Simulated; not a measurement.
# How long does PBE0 take for BGeNH6?

BGeNH6 (SMILES B[NH][GeH3]) has 9 atoms, and is taken here as neutral and with spin multiplicity 3, which need not be its ground state. A run at the PBE0/def2-TZVPD level (182 basis functions) finished in 19 s, on 2 threads of an Intel Xeon 6975P-C (Granite Rapids). Every run below took under a minute.

Neighbour distances include: Ge–N 1.87 Å, B–N 1.40 Å, Ge–H 1.53 to 1.54 Å, N–H 1.02 Å. Single point, run with an electronic-structure code. Settings: def2-TZVPD (182 functions); unrestricted. PBE0 took 19 s on 2 threads of an Intel Xeon 6975P-C (Granite Rapids). Result: energy −2159.68454 hartree.

Another geometry was used too. Neighbour distances include: Ge–N 1.83 Å, B–N 1.39 Å, Ge–H 1.49 to 1.50 Å, N–H 1.01 Å. Single point, run with an electronic-structure code. Settings: def2-SVP (90 functions); unrestricted; no search from other starts. r²SCAN-D4 took 1.9 s on 2 threads of an Intel Xeon 6975P-C (Granite Rapids). Result: energy −2159.63646 hartree.

The PBE0/def2-TZVPD run was launched with `dft run input.yaml --threads 2 --pin off --max-ram 4350MiB --events-out events.jsonl --progress --plain --runs-dir runs`.

Each time is the wall time of a single run on a host shared with other jobs, which makes it rough. The program was a development build of December 2026, and later builds may differ in speed. Unless noted, its times include a search for a lower state from other starts. The results hold for the settings shown, and need not be converged.
